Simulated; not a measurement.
# C5H7NO at 3 levels of theory: results, times and hardware

C5H7NO (SMILES NC(O)=C1C=CC1) has 14 atoms, and is taken here as neutral and with spin multiplicity 1. A run at the CCSD(T)/def2-SVP level (133 basis functions) needed 51 s, on 2 threads of an Arm Neoverse V1.

Neighbour distances include: C–O 1.36 Å, C–N 1.40 Å, C–C 1.35 to 1.53 Å, O–H 0.97 Å. Single points, computed with an electronic-structure code. Each one ran with 2 threads of an Arm Neoverse V1.
- MP2 (def2-TZVPP, 315 functions; 7 frozen orbitals): 17 s; energy −324.01539 hartree, correlation energy −1.24805 hartree
- CCSD(T) (def2-SVP, 133 functions; 7 frozen orbitals): 51 s; energy −323.49982 hartree, correlation energy −1.10119 hartree

No cost ratio is given, since the runs differ in settings.

Another geometry was used too. Neighbour distances include: C–O 1.37 Å, C–N 1.40 Å, C–C 1.33 to 1.53 Å, O–H 0.96 Å. Single point, computed with an electronic-structure code. Settings: def2-SVP (133 functions); no search from other starts. r²SCAN-D4 took 3.9 s on 2 threads of an Arm Neoverse V1. Result: energy −324.21581 hartree, HOMO–LUMO gap 3.91 eV.

The CCSD(T)/def2-SVP run was launched with `dft run input.yaml --threads 2 --pin off --max-ram 5220MiB --events-out events.jsonl --progress --plain --runs-dir runs`.

Each time is the wall time of a single run on a host shared with other jobs, which makes it rough. The times of the program are those of a development build of December 2026. Unless noted, its times include a search for a lower state from other starts. Results belong to these settings; their convergence is not shown here.
